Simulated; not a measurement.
The cost of calculations on AlSi2H3F2

AlSi2H3F2 has 8 atoms, and is taken here as neutral and with spin multiplicity 1. A run at the r²SCAN-D4/def2-SVP level (97 basis functions) finished in 1.9 s, on 1 thread of an Intel Xeon 6975P-C (Granite Rapids).

Neighbour distances include: Si–Si 2.32 Å, Al–Si 2.50 Å, Si–F 1.66 Å, Al–F 1.68 Å. Single points, run with an electronic-structure code. Each one ran with 1 thread of an Intel Xeon 6975P-C (Granite Rapids).

Method     Basis                    Energy (hartree)  HOMO–LUMO gap (eV)  Wall time  Notes
r²SCAN-D4  def2-SVP (97 functions)  −1022.31195       1.11                1.9 s      no search from other starts
HF         STO-3G (40 functions)    −1007.96680       –                   0.22 s

No ratio is drawn from the two times, since the runs differ in settings.

The r²SCAN-D4/def2-SVP run was launched with:
    dft run input.yaml --threads 1 --pin off --max-ram 2610MiB --events-out events.jsonl --progress --plain --runs-dir runs

Times are wall-clock times, each measured once on a host shared with other jobs, which makes it rough. The times of the program are those of a development build of December 2026. Unless noted, its times include a search for a lower state from other starts. The results hold for the settings shown, and need not be converged.
